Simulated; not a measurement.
Timings for W3O8: PBE and r²SCAN

The system is a periodic cell of composition W3O8. A relaxation of cell and atoms at the r²SCAN level (11 atoms, 4×4×4 k mesh) took 19 min, on 1 thread of an Arm Neoverse V1.

Starting cell: 11 atoms, space group P-1, edges of 5.168, 5.454 and 6.953 Å, angles of 108.4°, 94.2° and 104.7°, 16.13 Å³ per atom. Relaxations of cell and atoms, run with an electronic-structure code. Further output: populations. Settings: a 4×4×4 k mesh; spin-polarised.

Method  Basis        Relaxed volume (Å³/atom)  Gap (eV)  Net moment (μB)  Wall time  Hardware
PBE     PAW, 420 eV  16.73                     none      1.33             21 min     1 thread, AMD EPYC 7R43 (Zen 3)
r²SCAN  PAW, 500 eV  14.28                     0.21      1.99             19 min     1 thread, Arm Neoverse V1

No cost ratio is given, since the runs differ in hardware and settings.

The r²SCAN run was launched with:
    dft run input.yaml --threads 1 --pin off --max-ram 3072MiB --backend cpu --events-out ev --progress --plain --runs-dir out

Times are wall-clock times, each measured once on a host shared with other jobs, which makes it rough. The times of the program are those of a development build of December 2026. Gaps are read on the k mesh, which can miss the band edges. Some runs may not have reached the lowest state. The results hold for the settings shown, and need not be converged.
